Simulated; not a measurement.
# How long does PBE0 take for Hf2Te3?

Hf2Te3 has 5 atoms, and is taken here with a charge of +1 and with spin multiplicity 2. A run at the PBE0-D4/def2-TZVP level (230 basis functions) finished in 19 s, on 4 threads of an Arm Neoverse V1.

Neighbour distances: Hf–Hf 2.64 Å, Hf–Te 2.77 Å. Single points, run with an electronic-structure code. Settings: def2-TZVP (230 functions); unrestricted; no search from other starts; core potential. Each run used 4 threads of an Arm Neoverse V1.

| Method | Energy (hartree) | Wall time | Notes |
| --- | --- | --- | --- |
| PBE-D4 | −900.11696 | 8.0 s | started from an earlier run |
| r²SCAN-D4 | −900.43677 | 19 s | started from an earlier run |
| PBE0-D4 | −900.08952 | 19 s |  |

No ratio to PBE-D4 is drawn for r²SCAN-D4 or PBE0-D4, because of different settings or a start from an earlier run.

The PBE0-D4 run was launched with `dft run in.yaml --threads 4 --pin off --events-out ev --progress --plain --max-ram 4787MiB`.

Each time is the wall time of a single run on a shared host, where other jobs can slow it. The times of the program are those of a development build of December 2026. Results belong to these settings; their convergence is not shown here.
